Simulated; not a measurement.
# The cost of calculations on CH5As

CH5As (SMILES [CH2-][AsH3+]) has 7 atoms, and is taken here as neutral and with spin multiplicity 1. A run at the CCSD(T)/def2-TZVPP level (149 basis functions) finished in 16 s, on 2 threads of an Intel Xeon at 2.7 GHz.

Neighbour distances: C–As 1.81 Å, As–H 1.50 to 1.55 Å, C–H 1.09 Å. Single points, computed with an electronic-structure code. Each one ran with 2 threads of an Intel Xeon at 2.7 GHz.

| Method | Basis | Energy (hartree) | Correlation energy (hartree) | HOMO–LUMO gap (eV) | Dipole (D) | Wall time | Notes |
| --- | --- | --- | --- | --- | --- | --- | --- |
| PBE0 | def2-TZVPD (136 functions) | −2276.56449 | – | 5.21 | 2.63 | 1.9 s | also forces |
| CCSD(T) | def2-TZVPP (149 functions) | −2275.38669 | −0.51175 | – | – | 16 s | 10 frozen orbitals |

No cost ratio is given, since the runs differ in settings.

Neighbour distances at the start: C–As 1.98 Å, As–H 1.52 to 1.57 Å, C–H 1.08 to 1.17 Å. Geometry optimisation, computed with an electronic-structure code. Settings: def2-TZVP (109 functions). r²SCAN-D4 took 7.8 s on 2 threads of an AMD EPYC 9R45 (Zen 5). Result: energy −2276.85321 hartree, dipole 2.50 D.

The CCSD(T)/def2-TZVPP run was launched with `dft run input.yaml --threads 2 --pin off --max-ram 4350MiB --events-out events.jsonl --progress --plain --runs-dir runs`.

Each time is the wall time of a single run on a host shared with other jobs, which makes it rough. The program was a development build of December 2026, and later builds may differ in speed. Unless noted, its times include a search for a lower state from other starts. The results hold for the settings shown, and need not be converged.
